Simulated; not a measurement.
The cost of calculations on C6H8

C6H8 (SMILES [CH2]C(=C)C([CH2])=C) has 14 atoms, and is taken here as neutral and with spin multiplicity 1. A run at the PBE0-D4/def2-SVPD level (184 basis functions) finished in 1.9 s, on 8 threads of a virtual AMD Turin (Zen 5). Every run below took under ten seconds.

Neighbour distances: C–C 1.37 to 1.47 Å, C–H 1.08 Å. Single points, computed with an electronic-structure code. Each one ran with 8 threads of a virtual AMD Turin (Zen 5).

Method     Basis                      Energy (hartree)  Wall time  Notes
LDA        def2-TZVPPD                −231.20182        2.3 s
PBE-D4     def2-TZVPPD                −233.09031        3.0 s
r²SCAN-D4  def2-TZVPPD                −233.25002        4.3 s
B3LYP-D4   def2-TZVPPD                −233.41942        3.8 s
PBE0-D4    def2-SVPD (184 functions)  −232.85750        1.9 s
ωB97M-V    def2-TZVPPD                −233.25168        9.2 s
B2PLYP     def2-TZVPPD                −233.17505        7.4 s      6 frozen orbitals

At the same numerical settings on the same kind of machine, r²SCAN-D4/def2-TZVPPD took about 1.4 times as long as PBE-D4/def2-TZVPPD, ωB97M-V/def2-TZVPPD about 3.1 times and B2PLYP/def2-TZVPPD about 2.5 times. No ratio to PBE-D4/def2-TZVPPD is drawn for PBE0-D4/def2-SVPD, since the runs differ in settings.

The PBE0-D4/def2-SVPD run was launched with:
    dft run input.yaml --threads 8 --pin off --max-ram 22528MiB --backend cpu --events-out ev --progress --plain --runs-dir out

Times are wall-clock times, each measured once on a host shared with other jobs, which makes it rough. The program was a development build of December 2026, and later builds may differ in speed. Unless noted, its times include a search for a lower state from other starts. The results hold for the settings shown, and need not be converged.
